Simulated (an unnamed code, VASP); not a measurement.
# The cost of calculations on YbP

The system is a crystal of composition YbP. A run at the HSE06 level (2 atoms, 4×4×4 k mesh) needed 3.5 min in the unnamed code, on 2 threads of an Arm Neoverse V1.

Cell: 2 atoms, space group Fm-3m, edges of 3.926 Å, angles of 60°, 21.39 Å³ per atom. Single points, run with the unnamed code.

| Method | Basis | k mesh | Gap (eV) | Pressure (GPa) | Net moment (μB) | Wall time | Hardware | Notes |
| --- | --- | --- | --- | --- | --- | --- | --- | --- |
| PBE | PAW, 600 eV | 12×12×12 | none | – | – | 2.1 s | 2 threads, Intel Xeon 6975P-C (Granite Rapids) | no spin polarisation |
| r²SCAN | PAW, 500 eV | 10×10×10 | none | 2.4 | 0.68 | 11 min | 1 thread, Intel Xeon at 2.3 GHz | spin-polarised; also forces, stress, populations and field gradients |
| HSE06 | PAW, 420 eV | 4×4×4 | none | 5.4 | 0.17 | 3.5 min | 2 threads, Arm Neoverse V1 | spin-polarised; also forces, stress and bands on a path |

No ratio to PBE is drawn for r²SCAN or HSE06, since the runs differ in hardware and settings.

The starting cell is the same as above. Relaxations of cell and atoms, run with VASP 6.6.1.

| Method | Basis | k mesh | Relaxed volume (Å³/atom) | Gap (eV) | Net moment (μB) | Hardware | Notes |
| --- | --- | --- | --- | --- | --- | --- | --- |
| PBEsol-D3(BJ) | PAW (P, Yb), 600 eV | 12×12×12 | 20.07 | none | – | 1 MPI rank, AMD EPYC (Zen 5) | no spin polarisation |
| r²SCAN-D4 | PAW (P, Yb), 800 eV | 12×12×12 | 21.76 | none | – | 1 MPI rank, Intel Xeon | no spin polarisation |
| HF | PAW (P, Yb), 600 eV | 4×4×4 | 29.56 | none | 1.00 | 4 MPI ranks, AMD EPYC 9R14 (Zen 4) | spin-polarised; also populations |

The starting cell is the same as at the start above. Relaxations of cell and atoms, computed with the unnamed code. Settings: plane waves to 420 eV with PAW.

| Method | k mesh | Relaxed volume (Å³/atom) | Gap (eV) | Net moment (μB) | Wall time | Hardware | Notes |
| --- | --- | --- | --- | --- | --- | --- | --- |
| PBE | 18×18×18 | 22.13 | none | – | 95 s | 1 thread, Arm Neoverse N1 | no spin polarisation |
| PBE0 | 4×4×4 | 22.98 | none | 0.16 | 3.1 min | 2 threads, Arm Neoverse N1 | spin-polarised |

No ratio is drawn from the two times, since the runs differ in hardware and settings.

The HSE06 run was launched with `dft run input.yaml --threads 2 --pin off --max-ram 5632MiB --backend cpu --events-out ev --progress --plain --runs-dir out`.

Times are wall-clock times, each measured once on a shared host, where other jobs can slow it. The times of the unnamed code are those of a development build of December 2026. With spin, its times can include a search for a lower state. The 4×4×4 mesh is coarse, and a denser one would cost more. Some runs may not have reached the lowest state. Results belong to these settings; their convergence is not shown here.
